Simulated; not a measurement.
The cost of calculations on Be6

Be6 has 6 atoms, and is taken here as neutral and with spin multiplicity 1. A run at the CCSD(T)/def2-TZVPP level (114 basis functions) finished in 8.5 s, on 4 threads of an Arm Neoverse V2, building on an earlier run.

Neighbour distances: Be–Be 1.88 to 2.33 Å. Single points, computed with an electronic-structure code. Settings: no search from other starts. Hardware for each run: 4 threads of an Arm Neoverse V2.

Method    Basis                       Energy (hartree)  Correlation energy (hartree)  HOMO–LUMO gap (eV)  Wall time  Notes
LDA       def2-TZVP (114 functions)   −87.04737         –                             0.32                0.45 s     started from an earlier run
PBE       def2-TZVP (114 functions)   −88.08987         –                             0.39                0.75 s     started from an earlier run
r²SCAN    def2-TZVP (114 functions)   −88.20893         –                             0.58                1.5 s      started from an earlier run
HF        6-31G (54 functions)        −87.50808         –                             6.04                0.25 s
B3LYP     def2-TZVP (114 functions)   −88.28084         –                             1.64                1.0 s      started from an earlier run
HSE06     def2-TZVP (114 functions)   −88.10471         –                             1.16                0.90 s     started from an earlier run
ωB97M-V   def2-TZVP (114 functions)   −88.19145         –                             5.35                8.5 s      started from an earlier run
PBE-QIDH  def2-TZVP (114 functions)   −88.11882         –                             –                   1.4 s      no frozen orbitals; started from an earlier run
MP2       def2-TZVP (114 functions)   −88.00212         −0.45405                      –                   0.60 s     no frozen orbitals; started from an earlier run
RPA@PBE   def2-TZVP (114 functions)   −88.37691         −0.85670                      –                   2.0 s      no frozen orbitals; started from an earlier run
CCSD(T)   def2-TZVPP (114 functions)  −88.07170         −0.52363                      –                   8.5 s      no frozen orbitals; started from an earlier run

No ratio to PBE/def2-TZVP is drawn for the higher levels, because of different settings or a start from an earlier run.

The CCSD(T)/def2-TZVPP run was launched with:
    dft run in.yaml --threads 4 --pin off --events-out ev --progress --plain --max-ram 3916MiB

Each time is the wall time of a single run on a host shared with other jobs, which makes it rough. The times of the program are those of a development build of December 2026. Results belong to these settings; their convergence is not shown here.
